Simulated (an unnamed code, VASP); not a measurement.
# Timings for U: PBE, HSE06 and more

The system is a crystal of composition U.

Cell: 2 atoms, space group Cmcm, edges of 3.261, 3.261 and 4.932 Å, angles of 90°, 90° and 128.3°, 20.58 Å³ per atom. Single points with forces and stress, run with VASP 6.6.1. Settings: no spin polarisation.

| Method | Basis | k mesh | Gap (eV) | Pressure (GPa) | Largest force (eV/Å) | Wall time | Hardware | Notes |
| --- | --- | --- | --- | --- | --- | --- | --- | --- |
| PBE | PAW (U), 500 eV | 7×7×4 | none | −2.7 | 0.249 | 30 s | 1 MPI rank, AMD EPYC 7R13 (Zen 3) | also fields on a grid |
| PBEsol | PAW (U), 510 eV | 22×22×12 | none | −10.6 | 0.338 | 3.9 min | 1 MPI rank, Intel Xeon 6975P-C (Granite Rapids) |  |
| r²SCAN | PAW (U), 520 eV | 8×8×5 | none | −6.2 | 0.417 | 78 s | 1 MPI rank, Intel Xeon 6975P-C (Granite Rapids) | also fields on a grid |

No ratio to PBE is drawn for r²SCAN, since the runs differ in hardware and settings. The time of r²SCAN includes a first step with PBE, which took 20 s.

Starting cell: 2 atoms, space group Cmcm, edges of 3.225, 3.225 and 4.866 Å, angles of 90°, 90° and 128.6°, 19.77 Å³ per atom. Relaxation at fixed volume, run with the unnamed code. Settings: plane waves to 420 eV with PAW; an 8×8×4 k mesh; no spin polarisation; HSE06. Result: no gap.

The HSE06 run was launched with `dft run input.yaml --threads 4 --pin off --max-ram 6144MiB --backend cpu --events-out ev --progress --plain --runs-dir out`.

Times are wall-clock times, each measured once on a host shared with other jobs, which makes it rough. The results hold for the settings shown, and need not be converged.
